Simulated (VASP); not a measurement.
# What PBE and HSE06 cost for SiBi2

The system is a crystal of composition SiBi2. A run at the HSE06 level (6 atoms, 3×2×2 k mesh) needed 39 min in VASP, with 1 MPI rank on an Intel Xeon.

Cell: 6 atoms, space group I4/mcm, edges of 6.223, 6.315 and 6.315 Å, angles of 104°, 119.5° and 60.5°, 31.32 Å³ per atom. Single points with forces and stress, run with VASP 6.6.1. Settings: no spin polarisation.

| Method | Basis | k mesh | Gap (eV) | Pressure (GPa) | Largest force (eV/Å) | Wall time | Hardware | Notes |
| --- | --- | --- | --- | --- | --- | --- | --- | --- |
| PBE | PAW (Bi_d, Si), 500 eV | 7×7×7 | none | −6.4 | 0.073 | 4.1 min | 1 MPI rank, AMD EPYC (Zen 5) | also fields on a grid |
| HSE06 | PAW (Bi_d, Si), 400 eV | 3×2×2 | none | −7.0 | 0.027 | 39 min | 1 MPI rank, Intel Xeon | symmetry off |

No ratio is drawn from the two times, since the runs differ in hardware and settings. The time of HSE06 includes a first step with PBE, which took 38 s.

Each step of the HSE06 run was launched with `mpirun -np 1 vasp_std > vasp.out`.

Times are wall-clock times, each measured once on a host shared with other jobs, which makes it rough. The 3×2×2 mesh is coarse, and a denser one would cost more. Results belong to these settings; their convergence is not shown here.
